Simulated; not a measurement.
# BaBS at 2 levels of theory: results, times and hardware

The system is a crystal of composition BaBS. A run at the r²SCAN level (6 atoms, 8×8×8 k mesh) took 66 s, on 1 thread of an Intel Xeon Platinum 8259CL (Cascade Lake). Every run below took under five minutes.

Starting cell: 6 atoms, space group Fmmm, edges of 6.194, 6.060 and 5.494 Å, angles of 64.6°, 62.1° and 53.3°, 23.80 Å³ per atom. Relaxation of cell and atoms, run with an electronic-structure code. Settings: plane waves to 420 eV with PAW; an 8×8×8 k mesh; no spin polarisation. PBE took 3.3 min on 1 thread of an Intel Xeon Platinum 8259CL (Cascade Lake). Result: relaxed volume 24.51 Å³/atom, no gap.

Another cell: 6 atoms, space group Fmmm, edges of 6.201, 6.037 and 5.632 Å, angles of 64.1°, 61.1° and 54.8°, 24.51 Å³ per atom. Single point with forces and stress, computed with an electronic-structure code. Settings: plane waves to 500 eV with PAW; an 8×8×8 k mesh; no spin polarisation. r²SCAN took 66 s on 1 thread of an Intel Xeon Platinum 8259CL (Cascade Lake). Result: no gap, pressure 0.0 GPa, largest force 0.096 eV/Å.

The r²SCAN run was launched with `dft run input.yaml --threads 1 --pin off --max-ram 2560MiB --backend cpu --events-out ev --progress --plain --runs-dir out`.

Times are wall-clock times, each measured once on a shared host, where other jobs can slow it. The program was a development build of December 2026, and later builds may differ in speed. Results belong to these settings; their convergence is not shown here.
